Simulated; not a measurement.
# What PBE and revPBE0 cost for Gd2SeO2

The system is a crystal of composition Gd2SeO2. A run at the revPBE0 level (5 atoms, 4×4×2 k mesh) took 24 s, on 8 threads of an Arm Neoverse V1, building on an earlier run.

Starting cell: 5 atoms, space group P-3m1, edges of 3.875, 3.875 and 6.847 Å, angles of 90°, 90° and 120°, 17.81 Å³ per atom. Relaxations at fixed volume, computed with an electronic-structure code. Further output: populations. Settings: an 8×8×4 k mesh; spin-polarised; started from an earlier run. Each one ran with 8 threads of an Arm Neoverse V1.
- LDA+U (plane waves to 420 eV with PAW; U = 6 eV on Gd): 27 s; gap 2.04 eV
- revPBE+U (plane waves to 420 eV with PAW; U = 6 eV on Gd): 19 s; gap 2.49 eV
- r²SCAN+rVV10+U (plane waves to 500 eV with PAW; U = 4 eV on Gd): 55 s; gap 2.64 eV

No ratio to LDA+U is drawn for r²SCAN+rVV10+U, since the runs differ in settings.

The cell is the same as at the start above. Single points with forces, stress, populations and fields on a grid, computed with an electronic-structure code. Settings: plane waves to 420 eV with PAW; a 4×4×2 k mesh; spin-polarised. Each one ran with 8 threads of an Arm Neoverse V1.
- PBE: 2.3 s; gap 1.84 eV, pressure 2.6 GPa, largest force 0.079 eV/Å
- revPBE0 (started from an earlier run; also DOS): 24 s; gap 4.16 eV, pressure 3.1 GPa, largest force 0.136 eV/Å

No ratio is drawn from the two times, since the runs differ in settings. From PBE to revPBE0 the gap goes from 1.84 to 4.16 eV.

The revPBE0 run was launched with `dft run input.yaml --threads 8 --pin off --max-ram 12288MiB --backend cpu --events-out ev --progress --plain --runs-dir out`.

Each time is the wall time of a single run on a host shared with other jobs, which makes it rough. The times of the program are those of a development build of December 2026. With spin, its times can include a search for a lower state. Gaps are read on the k mesh, which can miss the band edges. Results belong to these settings; their convergence is not shown here.
